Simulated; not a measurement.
# Timings for GeNH8F: PBE, CCSD(T) and more

GeNH8F has 11 atoms, and is taken here as neutral and with spin multiplicity 1. A run at the CCSD(T)/def2-TZVPP level (222 basis functions) finished in 95 s, on 4 threads of an Arm Neoverse V2. Every run below took under five minutes.

Neighbour distances: Ge–F 2.20 Å, Ge–N 2.34 Å, Ge–H 1.54 to 1.88 Å, N–H 1.01 Å. No bond of normal length joins GeNH7F and H, which come within 0.96 Å. The geometry comes from a search for a transition state. Single points, run with an electronic-structure code. Each run used 4 threads of an Arm Neoverse V2.

| Method | Basis | Energy (hartree) | Correlation energy (hartree) | HOMO–LUMO gap (eV) | Wall time | Notes |
| --- | --- | --- | --- | --- | --- | --- |
| LDA | def2-TZVPP (222 functions) | −2232.09757 | – | – | 0.85 s |  |
| PBE-D4 | def2-TZVPP (222 functions) | −2235.92725 | – | – | 1.3 s |  |
| B97M-V | def2-TZVPP (222 functions) | −2235.97847 | – | – | 5.5 s |  |
| r²SCAN-D4 | def2-TZVPP (222 functions) | −2236.32835 | – | – | 2.9 s |  |
| HF | STO-3G (36 functions) | −2207.96303 | – | – | 0.10 s |  |
| B3LYP-D4 | def2-TZVPP (222 functions) | −2236.47775 | – | – | 1.8 s |  |
| PBE0-D4 | def2-TZVPP (222 functions) | −2235.98446 | – | 7.23 | 2.0 s |  |
| ωB97M-V | def2-TZVPP (222 functions) | −2236.21470 | – | – | 5.5 s |  |
| B2PLYP | def2-TZVPP (222 functions) | −2235.93092 | – | – | 3.3 s | 11 frozen orbitals |
| MP2 | def2-QZVPP (443 functions) | −2235.05203 | −1.12226 | – | 14 s | 11 frozen orbitals |
| RPA@PBE | def2-TZVPP (222 functions) | −2235.13429 | −1.31908 | – | 3.8 s | 11 frozen orbitals |
| CCSD(T) | def2-TZVPP (222 functions) | −2234.75094 | −0.87137 | – | 95 s | 11 frozen orbitals |

With matching settings and hardware, B2PLYP/def2-TZVPP took about 2.5 times as long as PBE-D4/def2-TZVPP, RPA@PBE/def2-TZVPP about 2.9 times and CCSD(T)/def2-TZVPP about 73 times. No ratio to PBE-D4/def2-TZVPP is drawn for MP2/def2-QZVPP, since the runs differ in settings.

The CCSD(T)/def2-TZVPP run was launched with `dft run in.yaml --threads 4 --pin off --events-out ev --progress --plain --max-ram 9574MiB`.

Each time is the wall time of a single run on a host shared with other jobs, which makes it rough. The times of the program are those of a development build of December 2026. Unless noted, its times include a search for a lower state from other starts. Results belong to these settings; their convergence is not shown here.
